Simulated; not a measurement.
# What LDA and CCSD(T) cost for CH6SSi

CH6SSi (SMILES [SiH3]CS) has 9 atoms, and is taken here as neutral and with spin multiplicity 1. A run at the CCSD(T)/def2-TZVPP level (199 basis functions) finished in 47 s, on 2 threads of an Arm Neoverse V1. Every run below took under a minute.

Neighbour distances include: C–S 1.81 Å, Si–C 1.88 Å, S–H 1.34 Å, Si–H 1.48 to 1.49 Å. Single points, computed with an electronic-structure code. Each one ran with 2 threads of an Arm Neoverse V1.

| Method | Basis | Energy (hartree) | Correlation energy (hartree) | HOMO–LUMO gap (eV) | Dipole (D) | Wall time | Notes |
| --- | --- | --- | --- | --- | --- | --- | --- |
| LDA | def2-TZVPP (199 functions) | −726.47933 | – | 4.66 | – | 1.4 s |  |
| revPBE-D4 | def2-TZVPP (199 functions) | −729.30122 | – | 4.79 | – | 2.4 s |  |
| B97M-V | def2-TZVPP (199 functions) | −729.25284 | – | 5.28 | – | 12 s |  |
| r²SCAN-D4 | def2-TZVPP (199 functions) | −729.34703 | – | 5.35 | 1.15 | 6.0 s | also forces |
| BHLYP-D4 | def2-TZVPP (199 functions) | −729.40732 | – | 8.79 | – | 3.4 s |  |
| HSE06-D4 | def2-TZVPP (199 functions) | −729.10142 | – | 6.08 | – | 3.4 s |  |
| PBE0-D4 | def2-TZVPP (199 functions) | −729.11887 | – | 6.85 | – | 3.3 s |  |
| PBE-QIDH | def2-TZVPP (199 functions) | −728.93878 | – | – | – | 6.0 s | 11 frozen orbitals |
| MP2 | def2-QZVPP (377 functions) | −728.40361 | −0.52389 | – | – | 20 s | 11 frozen orbitals |
| RPA@PBE | def2-TZVPP (199 functions) | −728.69805 | −0.88151 | – | – | 4.6 s | 11 frozen orbitals |
| CCSD(T) | def2-TZVPP (199 functions) | −728.41763 | −0.56049 | – | – | 47 s | 11 frozen orbitals |

At the same numerical settings on the same kind of machine, PBE-QIDH/def2-TZVPP took about 4.3 times as long as LDA/def2-TZVPP, RPA@PBE/def2-TZVPP about 3.3 times and CCSD(T)/def2-TZVPP about 34 times. No ratio to LDA/def2-TZVPP is drawn for r²SCAN-D4/def2-TZVPP or MP2/def2-QZVPP, since the runs differ in settings.

The CCSD(T)/def2-TZVPP run was launched with `dft run in.yaml --threads 2 --pin off --events-out ev --progress --plain --max-ram 4352MiB`.

Each time is the wall time of a single run on a host shared with other jobs, which makes it rough. The program was a development build of December 2026, and later builds may differ in speed. Unless noted, its times include a search for a lower state from other starts. The results hold for the settings shown, and need not be converged.
